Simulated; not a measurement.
What r²SCAN and CCSD(T) cost for C7H7N

C7H7N (SMILES CC1=CC(C#N)=CC1) has 15 atoms, and is taken here as neutral and with spin multiplicity 1. A run at the CCSD(T)/def2-SVP level (147 basis functions) took 50 s, on 2 threads of an Intel Xeon at 2.7 GHz.

Neighbour distances: C–N 1.16 Å, C–C 1.35 to 1.51 Å, C–H 1.09 to 1.11 Å. Single points, computed with an electronic-structure code. Each run used 2 threads of an Intel Xeon at 2.7 GHz.

Method   Basis                       Energy (hartree)  Correlation energy (hartree)  Wall time  Notes
MP2      def2-TZVPP (346 functions)  −324.98309        −1.30201                      23 s       8 frozen orbitals
CCSD(T)  def2-SVP (147 functions)    −324.49899        −1.17556                      50 s       8 frozen orbitals

No cost ratio is given, since the runs differ in settings.

Another geometry was used too. Neighbour distances: C–N 1.15 Å, C–C 1.34 to 1.50 Å, C–H 1.07 to 1.09 Å. Single point, run with an electronic-structure code. Settings: def2-SVP (147 functions); no search from other starts. r²SCAN-D4 took 2.5 s on 2 threads of an Intel Xeon at 2.7 GHz. Result: energy −325.23118 hartree, HOMO–LUMO gap 3.65 eV.

The CCSD(T)/def2-SVP run was launched with:
    dft run input.yaml --threads 2 --pin off --max-ram 5220MiB --events-out events.jsonl --progress --plain --runs-dir runs

Each time is the wall time of a single run on a shared host, where other jobs can slow it. The times of the program are those of a development build of December 2026. Unless noted, its times include a search for a lower state from other starts. The results hold for the settings shown, and need not be converged.
